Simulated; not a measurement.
# CH2SSi: results and run times by method

CH2SSi (SMILES [CH2][Si]#[S+]) has 5 atoms, and is taken here with a charge of +1 and with spin multiplicity 2. A run at the CCSD(T)/def2-TZVP level (117 basis functions) needed 32 s, on 1 thread of an Arm Neoverse V2. Every run below took under a minute.

Neighbour distances: Si–S 1.91 Å, Si–C 1.79 Å, C–H 1.09 Å. Single points, run with an electronic-structure code. Settings: unrestricted. Each one ran with 1 thread of an Arm Neoverse V2.
- PBE0 (def2-TZVPD, 144 functions; also forces): 9.0 s; energy −726.35701 hartree
- CCSD(T) (def2-TZVP, 117 functions; 11 frozen orbitals): 32 s; energy −725.64980 hartree, correlation energy −0.44340 hartree

No ratio is drawn from the two times, since the runs differ in settings.

Another geometry was used too. Neighbour distances: Si–S 1.98 Å, Si–C 1.78 Å, C–H 1.09 Å. Single point, computed with an electronic-structure code. Settings: def2-SVP (60 functions); unrestricted; no search from other starts. r²SCAN-D4 took 3.3 s on 1 thread of an Arm Neoverse V2. Result: energy −726.30838 hartree.

The CCSD(T)/def2-TZVP run was launched with `dft run input.yaml --threads 1 --pin off --max-ram 2610MiB --events-out events.jsonl --progress --plain --runs-dir runs`.

Each time is the wall time of a single run on a shared host, where other jobs can slow it. The program was a development build of December 2026, and later builds may differ in speed. Unless noted, its times include a search for a lower state from other starts. Results belong to these settings; their convergence is not shown here.
